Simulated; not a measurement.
# Al4C3: results and run times by method

The system is a crystal of composition Al4C3. A run at the HSE06 level (7 atoms, 6×6×6 k mesh) finished in 1.8 min, on 4 threads of an Arm Neoverse V1. Every run below took under five minutes.

Cell: 7 atoms, space group R-3m, edges of 8.536 Å, angles of 22.5°, 11.46 Å³ per atom. Single points with forces, stress and bands on a path, computed with an electronic-structure code. Settings: no spin polarisation. Each one ran with 4 threads of an Arm Neoverse V1.
- PBE (plane waves to 420 eV with PAW; 8×8×8 mesh; also fields on a grid): 2.5 s; gap 1.34 eV, pressure 2.9 GPa, largest force 0.085 eV/Å
- r²SCAN (plane waves to 500 eV with PAW; 8×8×8 mesh): 4.8 s; gap 1.70 eV, pressure 0.0 GPa, largest force 0.004 eV/Å
- HSE06 (plane waves to 420 eV with PAW; 6×6×6 mesh): 1.8 min; gap 2.16 eV, pressure −0.6 GPa, largest force 0.016 eV/Å
- PBE0 (plane waves to 420 eV with PAW; 6×6×6 mesh): 1.7 min; gap 2.86 eV, pressure −0.8 GPa, largest force 0.025 eV/Å

No ratio to PBE is drawn for r²SCAN, HSE06 or PBE0, since the runs differ in settings.

Starting cell: 7 atoms, space group R-3m, edges of 8.525 Å, angles of 22.5°, 11.41 Å³ per atom. Relaxations of cell and atoms, computed with an electronic-structure code. Further output: fields on a grid. Settings: a 9×9×9 k mesh; no spin polarisation. Each run used 4 threads of an Intel Xeon 6975P-C (Granite Rapids).
- PBE (plane waves to 420 eV with PAW (an earlier set)): 11 s; relaxed volume 11.66 Å³/atom, gap 1.43 eV
- r²SCAN (plane waves to 500 eV with PAW (an earlier set)): 16 s; relaxed volume 11.45 Å³/atom, gap 1.80 eV

No ratio is drawn from the two times, since the runs differ in settings.

The HSE06 run was launched with `dft run input.yaml --threads 4 --pin off --max-ram 5529MiB --backend cpu --events-out ev --progress --plain --runs-dir out`.

Times are wall-clock times, each measured once on a host shared with other jobs, which makes it rough. The program was a development build of December 2026, and later builds may differ in speed. Gaps are read on the k mesh, which can miss the band edges. Results belong to these settings; their convergence is not shown here.
